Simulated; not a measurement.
C7H5O2: results and run times by method

C7H5O2 (SMILES O=Cc1ccc([O-])cc1) has 14 atoms, and is taken here with a charge of −1 and with spin multiplicity 1. A geometry optimisation at the PBE0-D4/def2-TZVPD level (384 basis functions) finished in 99 s, on 4 threads of an Arm Neoverse V2. Every run below took under five minutes.

Neighbour distances at the start: C–O 1.25 to 1.27 Å, C–C 1.38 to 1.46 Å, C–H 1.10 to 1.14 Å. Geometry optimisations, computed with an electronic-structure code.

Method   Basis                       Energy (hartree)  Wall time  Hardware
PBE-D4   def2-SVPD (226 functions)   −419.51404        19 s       4 threads, Arm Neoverse V1
HF       6-31G* (145 functions)      −417.73147        12 s       4 threads, Arm Neoverse V1
PBE0-D4  def2-TZVPD (384 functions)  −419.95538        99 s       4 threads, Arm Neoverse V2

No ratio to PBE-D4/def2-SVPD is drawn for PBE0-D4/def2-TZVPD, since the runs differ in hardware and settings.

The PBE0-D4/def2-TZVPD run was launched with:
    dft run input.yaml --threads 4 --pin off --max-ram 10240MiB --backend cpu --events-out ev --progress --plain --runs-dir out

Each time is the wall time of a single run on a host shared with other jobs, which makes it rough. The times of the program are those of a development build of December 2026. Unless noted, its times include a search for a lower state from other starts. The results hold for the settings shown, and need not be converged.
